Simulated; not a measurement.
# What PBE and PBE0 cost for C2H6F3InSe

C2H6F3InSe has 13 atoms, and is taken here with a charge of +1 and with spin multiplicity 2. A run at the PBE0-D4/def2-TZVP level (289 basis functions) needed 23 s, on 4 threads of an Arm Neoverse V1, building on an earlier run. Every run below took under a minute.

Neighbour distances: In–F 1.92 to 2.00 Å, C–Se 1.94 Å, C–H 1.10 Å. No bond of normal length joins InF3 and C2H6Se, which come within 2.27 Å. Single points, run with an electronic-structure code. Settings: def2-TZVP (289 functions); unrestricted; no search from other starts; core potential; started from an earlier run. Hardware for each run: 4 threads of an Arm Neoverse V1.
- PBE-D4: 8.5 s; energy −2970.25572 hartree
- PBE0-D4: 23 s; energy −2970.33007 hartree

No ratio is drawn from the two times, because of a start from an earlier run.

The PBE0-D4 run was launched with `dft run in.yaml --threads 4 --pin off --events-out ev --progress --plain --max-ram 4787MiB`.

Each time is the wall time of a single run on a shared host, where other jobs can slow it. The times of the program are those of a development build of December 2026. The results hold for the settings shown, and need not be converged.
